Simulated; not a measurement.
# How long does HSE06 take for CrSCl4?

CrSCl4 has 6 atoms, and is taken here as neutral and with spin multiplicity 3, which need not be its ground state. A run at the HSE06-D4/def2-TZVPD level (278 basis functions) finished in 24 s, on 4 threads of an Arm Neoverse V1, building on an earlier run.

Neighbour distances: Cr–Cl 2.27 Å, Cr–S 2.00 Å. Single points, computed with an electronic-structure code. Settings: def2-TZVPD (278 functions); unrestricted; no search from other starts. Each run used 4 threads of an Arm Neoverse V1.

| Method | Energy (hartree) | Wall time | Notes |
| --- | --- | --- | --- |
| PBE-D4 | −3282.55513 | 14 s | started from an earlier run |
| HSE06-D4 | −3282.61893 | 24 s | started from an earlier run |
| PBE0-D4 | −3282.66290 | 29 s |  |

No ratio to PBE-D4 is drawn for HSE06-D4 or PBE0-D4, because of different settings or a start from an earlier run. ⟨S²⟩ of the unrestricted determinant reaches 2.81, against 2.00 for a pure spin state.

The HSE06-D4 run was launched with `dft run in.yaml --threads 4 --pin off --events-out ev --progress --plain --max-ram 4787MiB`.

Times are wall-clock times, each measured once on a host shared with other jobs, which makes it rough. The program was a development build of December 2026, and later builds may differ in speed. Results belong to these settings; their convergence is not shown here.
